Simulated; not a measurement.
Ga9As9H28: results and run times by method

Ga9As9H28 has 46 atoms, and is taken here with a charge of −1 and with spin multiplicity 2. A run at the PBE0-D4/def2-TZVP level (1032 basis functions) finished in 37 s, on one NVIDIA H100 GPU and 11 threads of an AMD EPYC 7R13 (Zen 3). Every run below took under a minute.

Neighbour distances: Ga–As 2.41 to 2.57 Å, As–H 1.52 to 1.53 Å, Ga–H 1.57 to 1.60 Å. Single points, computed with an electronic-structure code. Settings: def2-TZVP (1032 functions); unrestricted; no search from other starts; density fitting. Each one ran with one NVIDIA H100 GPU and 11 threads of an AMD EPYC 7R13 (Zen 3).

Method   Energy (hartree)  Wall time  Notes
BLYP-D4  −37464.92653      16 s       started from an earlier run
PBE-D4   −37458.20317      16 s       started from an earlier run
PBE0-D4  −37459.17298      37 s

No ratio to PBE-D4 is drawn for PBE0-D4, since the runs differ in settings. The highest filled level lies above zero in at least one run, where the extra charge is then held only by the finite basis.

The PBE0-D4 run was launched with:
    dft run in.yaml --threads 11 --pin off --events-out ev --progress --plain --max-ram 174080MiB --backend cuda --devices 0, --max-vram 75GiB

Times are wall-clock times, each measured once on a shared host, where other jobs can slow it. The times of the program are those of a development build of December 2026. The results hold for the settings shown, and need not be converged.
